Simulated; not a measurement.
What HF and r²SCAN cost for CAl2O2

CAl2O2 has 5 atoms, and is taken here as neutral and with spin multiplicity 1. A run at the r²SCAN-D4/def2-SVP level (78 basis functions) finished in 3.3 s, on 1 thread of an Intel Xeon at 2.5 GHz (Skylake/Cascade Lake). Every run below took under ten seconds.

Neighbour distances: Al–O 1.68 to 1.90 Å, C–O 1.17 Å. Single points, run with an electronic-structure code. Hardware for each run: 1 thread of an Intel Xeon at 2.5 GHz (Skylake/Cascade Lake).

Method     Basis                    Energy (hartree)  Wall time  Notes
r²SCAN-D4  def2-SVP (78 functions)  −672.97762        3.3 s      no search from other starts
HF         STO-3G (33 functions)    −663.04753        0.69 s

No cost ratio is given, since the runs differ in settings.

The r²SCAN-D4/def2-SVP run was launched with:
    dft run input.yaml --threads 1 --pin off --max-ram 2610MiB --events-out events.jsonl --progress --plain --runs-dir runs

Times are wall-clock times, each measured once on a host shared with other jobs, which makes it rough. The program was a development build of December 2026, and later builds may differ in speed. Unless noted, its times include a search for a lower state from other starts. The results hold for the settings shown, and need not be converged.
